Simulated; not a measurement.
# LiCr2O3: results and run times by method

The system is a periodic cell of composition LiCr2O3. A run at the r²SCAN level (12 atoms, 4×4×4 k mesh) took 3.3 min, on 2 threads of an Intel Xeon at 2.5 GHz (Skylake/Cascade Lake). Every run below took under five minutes.

Cell: 12 atoms, space group P1, edges of 5.161, 5.256 and 5.379 Å, angles of 98.3°, 103° and 119.4°, 9.85 Å³ per atom. Single points with forces and populations, run with an electronic-structure code. Settings: spin-polarised.
- PBE (plane waves to 420 eV with PAW; 6×6×6 mesh; started from an earlier run; also DOS and fields on a grid): 71 s on 4 threads of an Arm Neoverse N1; gap 0.17 eV, largest force 0.493 eV/Å
- r²SCAN (plane waves to 500 eV with PAW; 4×4×4 mesh; also stress): 3.3 min on 2 threads of an Intel Xeon at 2.5 GHz (Skylake/Cascade Lake); gap 0.65 eV, pressure −10.3 GPa, largest force 0.437 eV/Å

No cost ratio is given, since the runs differ in hardware and settings.

The r²SCAN run was launched with `dft run input.yaml --threads 2 --pin off --max-ram 5120MiB --backend cpu --events-out ev --progress --plain --runs-dir out`.

Each time is the wall time of a single run on a host shared with other jobs, which makes it rough. The program was a development build of December 2026, and later builds may differ in speed. With spin, its times can include a search for a lower state. Gaps are read on the k mesh, which can miss the band edges. Some runs may not have reached the lowest state. Results belong to these settings; their convergence is not shown here.
